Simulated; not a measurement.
# C7H18N4STi: results and run times by method

C7H18N4STi has 31 atoms, and is taken here with a charge of +1 and with spin multiplicity 2. A run at the PBE0-D4/def2-TZVP level (531 basis functions) took 7.0 s, on one NVIDIA H100 GPU and 2 threads of an AMD EPYC 7R13 (Zen 3). Every run below took under ten seconds.

Neighbour distances include: Ti–N 1.89 to 1.98 Å, Ti–C 2.82 Å, C–S 1.60 Å, C–N 1.21 to 1.45 Å. Single points, run with an electronic-structure code. Settings: def2-TZVP (531 functions); unrestricted; no search from other starts; density fitting. Hardware for each run: one NVIDIA H100 GPU and 2 threads of an AMD EPYC 7R13 (Zen 3).

| Method | Energy (hartree) | Wall time | Notes |
| --- | --- | --- | --- |
| PBE-D4 | −1743.31458 | 4.6 s | started from an earlier run |
| LC-ωPBE | −1743.61584 | 5.5 s | started from an earlier run |
| PBE0-D4 | −1743.36072 | 7.0 s |  |

No ratio to PBE-D4 is drawn for LC-ωPBE or PBE0-D4, because of different settings or a start from an earlier run.

The PBE0-D4 run was launched with `dft run in.yaml --threads 2 --pin off --events-out ev --progress --plain --max-ram 31744MiB --backend cuda --devices 0, --max-vram 18GiB`.

Each time is the wall time of a single run on a shared host, where other jobs can slow it. Other jobs may have used the GPU too. The program was a development build of December 2026, and later builds may differ in speed. Results belong to these settings; their convergence is not shown here.
